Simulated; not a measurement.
# The cost of calculations on Na2I

Na2I has 3 atoms, and is taken here with a charge of +1 and with spin multiplicity 3, which need not be its ground state. A run at the RPA@PBE/def2-TZVP level (114 basis functions) finished in 9.0 s, on 4 threads of an Arm Neoverse V1, building on an earlier run. Every run below took under a minute.

Neighbour distances: Na–I 3.78 Å. Single points, run with an electronic-structure code. Settings: unrestricted; no search from other starts. Each one ran with 4 threads of an Arm Neoverse V1.

| Method | Basis | Energy (hartree) | Correlation energy (hartree) | Wall time | Notes |
| --- | --- | --- | --- | --- | --- |
| LDA | def2-TZVP (114 functions) | −619.94757 | – | 1.7 s | core potential; started from an earlier run |
| PBE-D4 | def2-TZVP (114 functions) | −621.83166 | – | 3.7 s | core potential; started from an earlier run |
| r²SCAN-D4 | def2-TZVP (114 functions) | −622.12532 | – | 19 s | core potential; started from an earlier run |
| HF | STO-3G (45 functions) | −7170.13577 | – | 0.75 s |  |
| r²SCAN0-D4 | def2-TZVP (114 functions) | −622.08570 | – | 31 s | core potential; started from an earlier run |
| r²SCANh-D4 | def2-TZVP (114 functions) | −622.10937 | – | 39 s | core potential; started from an earlier run |
| ωB97M-V | def2-TZVP (114 functions) | −622.01085 | – | 22 s | core potential; started from an earlier run |
| PBE-QIDH | def2-TZVP (114 functions) | −621.64681 | – | 6.0 s | 6 frozen orbitals; core potential; started from an earlier run |
| MP2 | def2-TZVP (114 functions) | −620.98794 | −0.79917 | 2.1 s | 6 frozen orbitals; core potential; started from an earlier run |
| RPA@PBE | def2-TZVP (114 functions) | −621.27814 | −1.10716 | 9.0 s | 6 frozen orbitals; core potential; started from an earlier run |

No ratio to PBE-D4/def2-TZVP is drawn for the higher levels, because of a start from an earlier run.

The RPA@PBE/def2-TZVP run was launched with `dft run in.yaml --threads 4 --pin off --events-out ev --progress --plain --max-ram 3916MiB`.

Times are wall-clock times, each measured once on a shared host, where other jobs can slow it. The times of the program are those of a development build of December 2026. The results hold for the settings shown, and need not be converged.
